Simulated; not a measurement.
# What PBE and HSE06 cost for Ti7SiO15

The system is a supercell of composition Ti7SiO15. A run at the HSE06 level (23 atoms, 1×1×1 shifted k mesh) finished in 22 s, on 8 threads of an Intel Xeon Platinum 8488C (Sapphire Rapids). Every run below took under a minute.

Cell: 23 atoms, edges of 6.567, 6.567 and 5.927 Å, angles of 90°, 11.11 Å³ per atom. Single points with forces, run with an electronic-structure code. Settings: no spin polarisation. Hardware for each run: 8 threads of an Intel Xeon Platinum 8488C (Sapphire Rapids).
- PBE (plane waves to 420 eV with PAW (an earlier set); 2×2×2 shifted mesh): 2.9 s; gap 0.17 eV, largest force 0.237 eV/Å
- r²SCAN (plane waves to 500 eV with PAW (an earlier set); 1×1×1 shifted mesh): 3.6 s; gap 0.35 eV, largest force 0.444 eV/Å
- HSE06 (plane waves to 420 eV with PAW (an earlier set); 1×1×1 shifted mesh): 22 s; gap 1.03 eV, largest force 0.760 eV/Å

No ratio to PBE is drawn for r²SCAN or HSE06, since the runs differ in settings. At one k point in this cell, the results of HSE06 may be off.

The HSE06 run was launched with `dft run input.yaml --threads 8 --pin off --max-ram 19783MiB --backend cpu --events-out ev --progress --plain --runs-dir out`.

Times are wall-clock times, each measured once on a host shared with other jobs, which makes it rough. The times of the program are those of a development build of December 2026. Gaps lie between the cell's highest filled and lowest empty level on the k mesh. The 1×1×1 mesh is coarse, and a denser one would cost more. The results hold for the settings shown, and need not be converged.
